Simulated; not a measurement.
# Ni3P at 3 levels of theory: results, times and hardware

The system is a crystal of composition Ni3P. A relaxation of cell and atoms at the r²SCAN level (16 atoms, 10×10×10 k mesh) finished in 7.1 min, on 8 threads of an Intel Xeon 6975P-C (Granite Rapids). Every run below took under ten minutes.

Starting cell: 16 atoms, space group I-4, edges of 6.630 Å, angles of 96.1°, 96.1° and 141.9°, 10.62 Å³ per atom. Relaxations of cell and atoms, computed with an electronic-structure code. Further output: fields on a grid. Settings: a 10×10×10 k mesh; no spin polarisation. Each run used 8 threads of an Intel Xeon 6975P-C (Granite Rapids).

| Method | Basis | Relaxed volume (Å³/atom) | Gap (eV) | Wall time |
| --- | --- | --- | --- | --- |
| PBE | PAW (an earlier set), 420 eV | 10.99 | none | 3.5 min |
| PBEsol | PAW (an earlier set), 420 eV | 10.54 | none | 2.6 min |
| r²SCAN | PAW (an earlier set), 500 eV | 10.65 | none | 7.1 min |

No ratio to PBE is drawn for r²SCAN, since the runs differ in settings.

The r²SCAN run was launched with `dft run input.yaml --threads 8 --pin off --max-ram 22528MiB --backend cpu --events-out ev --progress --plain --runs-dir out`.

Each time is the wall time of a single run on a shared host, where other jobs can slow it. The times of the program are those of a development build of December 2026. The results hold for the settings shown, and need not be converged.
